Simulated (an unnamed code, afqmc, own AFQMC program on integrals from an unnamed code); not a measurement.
# The cost of calculations on C2H6ClSn

C2H6ClSn has 10 atoms, and is taken here as neutral and with spin multiplicity 2.

Neighbour distances: Sn–Cl 2.38 Å, Sn–C 2.11 to 2.14 Å, Sn–H 1.71 Å, C–H 1.10 Å. Single points, computed with the unnamed code. Settings: unrestricted; core potential.

| Method | Basis | Energy (hartree) | Correlation energy (hartree) | Wall time | Hardware | Notes |
| --- | --- | --- | --- | --- | --- | --- |
| PBE | def2-TZVP (185 functions) | −754.02929 | – | 6.5 s | 1 thread, AMD EPYC 7R13 (Zen 3) |  |
| r²SCAN | def2-TZVP (185 functions) | −754.34467 | – | 14 s | 1 thread, AMD EPYC 7R13 (Zen 3) |  |
| B3LYP | def2-TZVP (185 functions) | −754.43603 | – | 9.5 s | 1 thread, AMD EPYC 7R13 (Zen 3) |  |
| PBE0 | def2-TZVP (185 functions) | −754.09514 | – | 9.5 s | 1 thread, AMD EPYC 7R13 (Zen 3) |  |
| ωB97M-V | def2-TZVP (185 functions) | −754.21480 | – | 30 s | 1 thread, AMD EPYC 7R13 (Zen 3) |  |
| B2PLYP | def2-TZVP (185 functions) | −753.84617 | – | 14 s | 1 thread, AMD EPYC 7R13 (Zen 3) | 16 frozen orbitals |
| MP2 | def2-QZVPP (446 functions) | −752.80557 | −0.66480 | 6.0 s | 1 × NVIDIA H100 + 1 thread, AMD EPYC 7R13 (Zen 3) | 16 frozen orbitals |
| CCSD(T) | def2-TZVPP (238 functions) | −752.82113 | −0.69909 | 10 s | 1 × NVIDIA H100 + 1 thread, AMD EPYC 7R13 (Zen 3) | 16 frozen orbitals |

No ratio to PBE/def2-TZVP is drawn for the higher levels, because of different hardware or settings or searches for a lower state.

The geometry is the same as above. Single point, computed with afqmc (an in-house AFQMC program). Settings: def2-TZVP (185 functions); unrestricted; 25 correlated electrons; integrals made beforehand; AFQMC/CISD (phaseless, with the CISD trial state; statistical error 0.61 millihartree). Result: energy −752.80387 hartree.

Neighbour distances at the start: Sn–Cl 2.31 Å, Sn–C 2.09 to 2.14 Å, Sn–H 1.78 Å, C–H 1.06 to 1.17 Å. Geometry optimisation, run with the unnamed code. Settings: def2-SVP (102 functions); unrestricted; core potential. PBE0 took 78 s on one NVIDIA H100 GPU and 1 thread of an AMD EPYC 7R13 (Zen 3). Result: energy −753.83723 hartree, dipole 3.12 D.

The AFQMC/CISD/def2-TZVP run was launched with `afqmc ham --method phaseless --trial cisd --walkers 300 --populations 10 --least-time 60 --time-step 0.005 --steps-per-block 50 --equilibration-blocks 28 --max-blocks 4000 --target-error 0.0003 --factor-cut 1e-05 --start spin_pure --seed 7966 --release-times 0.21,0.42,0.63,0.9 --release-step 0.03 --release-every 5 --taylor-order 6`.

Each time is the wall time of a single run on a host shared with other jobs, which makes it rough. Other jobs may have used the GPU too. The times of the unnamed code are those of a development build of December 2026. Unless noted, its times include a search for a lower state from other starts. Results belong to these settings; their convergence is not shown here.
